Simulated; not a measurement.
# What HF and r²SCAN cost for C3H11Si2

C3H11Si2 (SMILES CCC[SiH+][SiH3]) has 16 atoms, and is taken here with a charge of +1 and with spin multiplicity 1. A run at the r²SCAN-D4/def2-SVP level (133 basis functions) needed 2.4 s, on 2 threads of an Arm Neoverse V2.

Neighbour distances include: Si–Si 2.37 Å, Si–C 1.89 Å, C–C 1.52 to 1.54 Å, Si–H 1.46 to 1.47 Å. Single points, run with an electronic-structure code. Each run used 2 threads of an Arm Neoverse V2.
- r²SCAN-D4 (def2-SVP, 133 functions; no search from other starts): 2.4 s; energy −699.21004 hartree
- HF (STO-3G, 44 functions): 0.18 s; energy −689.66961 hartree

No ratio is drawn from the two times, since the runs differ in settings.

The r²SCAN-D4/def2-SVP run was launched with `dft run input.yaml --threads 2 --pin off --max-ram 4350MiB --events-out events.jsonl --progress --plain --runs-dir runs`.

Each time is the wall time of a single run on a shared host, where other jobs can slow it. The program was a development build of December 2026, and later builds may differ in speed. Unless noted, its times include a search for a lower state from other starts. Results belong to these settings; their convergence is not shown here.
